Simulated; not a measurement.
# How long does PBE0 take for Pd2O2?

Pd2O2 has 4 atoms, and is taken here with a charge of −1 and with spin multiplicity 2. A run at the PBE0-D4/def2-TZVPD level (160 basis functions) finished in 16 s, on 2 threads of an Arm Neoverse V2, building on an earlier run. Every run below took under a minute.

Neighbour distances: Pd–O 1.93 to 1.94 Å, O–O 1.36 Å. Single points, run with an electronic-structure code. Settings: def2-TZVPD (160 functions); unrestricted; no search from other starts; core potential; started from an earlier run. Each run used 2 threads of an Arm Neoverse V2.

| Method | Energy (hartree) | Wall time | Notes |
| --- | --- | --- | --- |
| PBE-D4 | −406.17599 | 6.0 s | also forces |
| r²SCAN-D4 | −406.27052 | 29 s |  |
| HF | −403.75924 | 8.0 s |  |
| LC-ωPBE | −406.15161 | 17 s |  |
| PBE0-D4 | −406.05863 | 16 s |  |

No ratio to PBE-D4 is drawn for r²SCAN-D4, LC-ωPBE or PBE0-D4, since the runs differ in settings. The highest filled level lies above zero in at least one run, where the extra charge is then held only by the finite basis. ⟨S²⟩ of the unrestricted determinant reaches 2.68, against 0.75 for a pure spin state.

The PBE0-D4 run was launched with `dft run in.yaml --threads 2 --pin off --events-out ev --progress --plain --max-ram 4352MiB`.

Each time is the wall time of a single run on a shared host, where other jobs can slow it. The program was a development build of December 2026, and later builds may differ in speed. The results hold for the settings shown, and need not be converged.
